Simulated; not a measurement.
# In31CAs32: results and run times by method

The system is a supercell of composition In31CAs32 with a charge of −1 per cell. A run at the HSE06 level (64 atoms, 1×1×1 shifted k mesh) needed 81 s, on one NVIDIA GB300 GPU and 8 threads of an Arm Neoverse V2. Every run below took under five minutes.

Cell: 64 atoms, edges of 12.175 Å, angles of 90°, 28.20 Å³ per atom. Single point with forces, populations and analysis of states, run with an electronic-structure code. Settings: plane waves to 420 eV with PAW; a 1×1×1 shifted k mesh; no spin polarisation; symmetry off. HSE06 took 81 s on one NVIDIA GB300 GPU and 8 threads of an Arm Neoverse V2. Result: largest force 0.184 eV/Å.

At one k point in this cell, the results of HSE06 may be off.

Starting cell: 64 atoms, edges of 12.175 Å, angles of 90°, 28.20 Å³ per atom. Its atoms' positions may differ from those above. Relaxation of the atoms, run with an electronic-structure code. Further output: populations. Settings: plane waves to 420 eV with PAW; a 1×1×1 shifted k mesh; no spin polarisation; symmetry off. PBEsol took 13 s on one NVIDIA GB300 GPU and 8 threads of an Arm Neoverse V2. Result: gap 0.60 eV.

The HSE06 run was launched with `dft run in.yaml --threads 8 --pin off --max-ram 118750MiB --runs-dir r --events-out ev --progress --plain --backend cuda --devices 0,`.

Each time is the wall time of a single run on a shared host, where other jobs can slow it. Other jobs may have used the GPU too. The times of the program are those of a development build of December 2026. Gaps lie between the cell's highest filled and lowest empty level on the k mesh. The results hold for the settings shown, and need not be converged.
